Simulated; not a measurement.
# What HF and r²SCAN cost for Si2PH6

Si2PH6 (SMILES [SiH3][Si][PH3+]) has 9 atoms, and is taken here with a charge of +1 and with spin multiplicity 1. A run at the r²SCAN-D4/def2-SVP level (84 basis functions) needed 3.9 s, on 1 thread of an Intel Xeon at 2.5 GHz (Skylake/Cascade Lake). Every run below took under ten seconds.

Neighbour distances: Si–P 2.39 Å, Si–Si 2.40 Å, P–H 1.38 to 1.40 Å, Si–H 1.46 to 1.47 Å. Single points, computed with an electronic-structure code. Each one ran with 1 thread of an Intel Xeon at 2.5 GHz (Skylake/Cascade Lake).

| Method | Basis | Energy (hartree) | HOMO–LUMO gap (eV) | Wall time | Notes |
| --- | --- | --- | --- | --- | --- |
| r²SCAN-D4 | def2-SVP (84 functions) | −923.21853 | 1.61 | 3.9 s | no search from other starts |
| HF | STO-3G (33 functions) | −911.40146 | – | 0.47 s |  |

No cost ratio is given, since the runs differ in settings.

The r²SCAN-D4/def2-SVP run was launched with `dft run input.yaml --threads 1 --pin off --max-ram 2610MiB --events-out events.jsonl --progress --plain --runs-dir runs`.

Times are wall-clock times, each measured once on a shared host, where other jobs can slow it. The times of the program are those of a development build of December 2026. Unless noted, its times include a search for a lower state from other starts. The results hold for the settings shown, and need not be converged.
